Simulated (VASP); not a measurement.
# B27As26N: results and run times by method

The system is a supercell of composition B27As26N. A run at the r²SCAN level (54 atoms, 2×2×2 k mesh) needed 49 min in VASP, with 1 MPI rank on an Intel Xeon.

Cell: 54 atoms, edges of 10.134 Å, angles of 60°, 13.63 Å³ per atom. Single points with forces and stress, computed with VASP 6.6.1. Settings: a 2×2×2 k mesh; no spin polarisation.

| Method | Basis | Gap (eV) | Pressure (GPa) | Largest force (eV/Å) | Wall time | Hardware | Notes |
| --- | --- | --- | --- | --- | --- | --- | --- |
| PBE | PAW (As, B, N), 520 eV | 0.90 | 0.1 | 0.036 | 14 min | 1 MPI rank, AMD EPYC (Zen 5) |  |
| r²SCAN | PAW (As, B, N), 580 eV | 1.05 | −2.5 | 0.128 | 49 min | 1 MPI rank, Intel Xeon | also field gradients |

No ratio is drawn from the two times, since the runs differ in hardware and settings. The time of r²SCAN includes a first step with PBE, which took 17 min.

Each step of the r²SCAN run was launched with `mpirun -np 1 vasp_std > vasp.out`.

Times are wall-clock times, each measured once on a host shared with other jobs, which makes it rough. Gaps lie between the cell's highest filled and lowest empty level on the k mesh. Results belong to these settings; their convergence is not shown here.
